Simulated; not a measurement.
# How long does CCSD(T) take for C7H8S?

C7H8S (SMILES C=Cc1csc(C)c1) has 16 atoms, and is taken here as neutral and with spin multiplicity 1. A run at the CCSD(T)/def2-SVP level (156 basis functions) took 2.1 min, on 2 threads of an Intel Xeon at 2.5 GHz (Skylake/Cascade Lake). Every run below took under five minutes.

Neighbour distances: C–S 1.73 to 1.75 Å, C–C 1.34 to 1.50 Å, C–H 1.09 to 1.10 Å. Single points, run with an electronic-structure code. Each run used 2 threads of an Intel Xeon at 2.5 GHz (Skylake/Cascade Lake).

| Method | Basis | Energy (hartree) | Correlation energy (hartree) | Wall time | Notes |
| --- | --- | --- | --- | --- | --- |
| MP2 | def2-TZVPP (371 functions) | −668.64657 | −1.30525 | 53 s | 12 frozen orbitals |
| CCSD(T) | def2-SVP (156 functions) | −668.08112 | −1.17486 | 2.1 min | 12 frozen orbitals |

No ratio is drawn from the two times, since the runs differ in settings.

Another geometry was used too. Neighbour distances: C–S 1.72 to 1.74 Å, C–C 1.33 to 1.49 Å, C–H 1.07 to 1.09 Å. Single point, run with an electronic-structure code. Settings: def2-SVP (156 functions); no search from other starts. r²SCAN-D4 took 8.1 s on 2 threads of an Intel Xeon at 2.5 GHz (Skylake/Cascade Lake). Result: energy −669.21556 hartree, HOMO–LUMO gap 4.08 eV.

The CCSD(T)/def2-SVP run was launched with `dft run input.yaml --threads 2 --pin off --max-ram 5220MiB --events-out events.jsonl --progress --plain --runs-dir runs`.

Times are wall-clock times, each measured once on a host shared with other jobs, which makes it rough. The times of the program are those of a development build of December 2026. Unless noted, its times include a search for a lower state from other starts. Results belong to these settings; their convergence is not shown here.
